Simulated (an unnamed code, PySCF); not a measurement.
# Timings for C6H12S: r²SCAN, CCSD(T) and more

C6H12S (SMILES CCCC1CCS1) has 19 atoms, and is taken here as neutral and with spin multiplicity 1. A run at the CCSD(T)/def2-SVP level (162 basis functions) finished in 45 s in the unnamed code, on 4 threads of an AMD EPYC 7R13 (Zen 3).

Neighbour distances: C–S 1.84 to 1.85 Å, C–C 1.51 to 1.54 Å, C–H 1.10 to 1.11 Å. Single points, run with the unnamed code. Each run used 4 threads of an AMD EPYC 7R13 (Zen 3).

| Method | Basis | Energy (hartree) | Correlation energy (hartree) | Wall time | Notes |
| --- | --- | --- | --- | --- | --- |
| MP2 | def2-TZVPP (396 functions) | −633.01626 | −1.21380 | 13 s | 11 frozen orbitals |
| CCSD(T) | def2-SVP (162 functions) | −632.51483 | −1.10537 | 45 s | 11 frozen orbitals |

No ratio is drawn from the two times, since the runs differ in settings.

Another geometry was used too. Neighbour distances: C–S 1.83 to 1.85 Å, C–C 1.52 to 1.53 Å, C–H 1.09 Å. NMR calculation with field gradients, run with PySCF 2.14.0 (with in-house routines). Settings: pcSseg-1 (186 functions); density fitting; PBE0. Result: mean C shielding 154.5 ppm, mean H shielding 29.73 ppm, HOMO–LUMO gap 6.58 eV.

Neighbour distances: C–S 1.83 to 1.85 Å, C–C 1.52 to 1.53 Å, C–H 1.09 Å. Single point, computed with the unnamed code. Settings: def2-SVP (162 functions); no search from other starts. r²SCAN-D4 took 1.8 s on 4 threads of an AMD EPYC 7R13 (Zen 3). Result: energy −633.56525 hartree.

The CCSD(T)/def2-SVP run was launched with `dft run input.yaml --threads 4 --pin off --max-ram 8700MiB --events-out events.jsonl --progress --plain --runs-dir runs`.

Times are wall-clock times, each measured once on a host shared with other jobs, which makes it rough. The unnamed code was a development build of December 2026, and later builds may differ in speed. Unless noted, its times include a search for a lower state from other starts. Results belong to these settings; their convergence is not shown here.
